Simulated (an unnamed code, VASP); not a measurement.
# How long does r²SCAN take for CsPbCl5?

The system is a crystal of composition CsPbCl5. A relaxation of cell and atoms at the r²SCAN+rVV10 level (7 atoms, 4×4×4 k mesh) took 63 min in VASP, with 1 MPI rank on an Intel Xeon.

Starting cell: 7 atoms, space group P4/mmm, edges of 5.061, 5.061 and 8.032 Å, angles of 90°, 29.40 Å³ per atom. Relaxation of cell and atoms, computed with VASP 6.6.1. Settings: plane waves to 550 eV with PAW (Cl, Cs_sv, Pb_d); a 4×4×4 k mesh; no spin polarisation. r²SCAN+rVV10 took 63 min with 1 MPI rank on an Intel Xeon. Result: relaxed volume 30.18 Å³/atom, no gap.

The time of r²SCAN+rVV10 includes a first relaxation with PBE, which took 20 min.

Starting cell: 7 atoms, space group P4/mmm, edges of 5.119, 5.119 and 8.920 Å, angles of 90°, 33.39 Å³ per atom. Relaxation of cell and atoms, run with the unnamed code. Settings: plane waves to 420 eV with PAW; a 4×4×2 k mesh; no spin polarisation; PBEsol. Result: relaxed volume 29.40 Å³/atom, no gap.

Each step of the r²SCAN+rVV10 run was launched with `mpirun -np 1 vasp_std > vasp.out`.

Times are wall-clock times, each measured once on a shared host, where other jobs can slow it. The unnamed code was a development build of December 2026. Results belong to these settings; their convergence is not shown here.
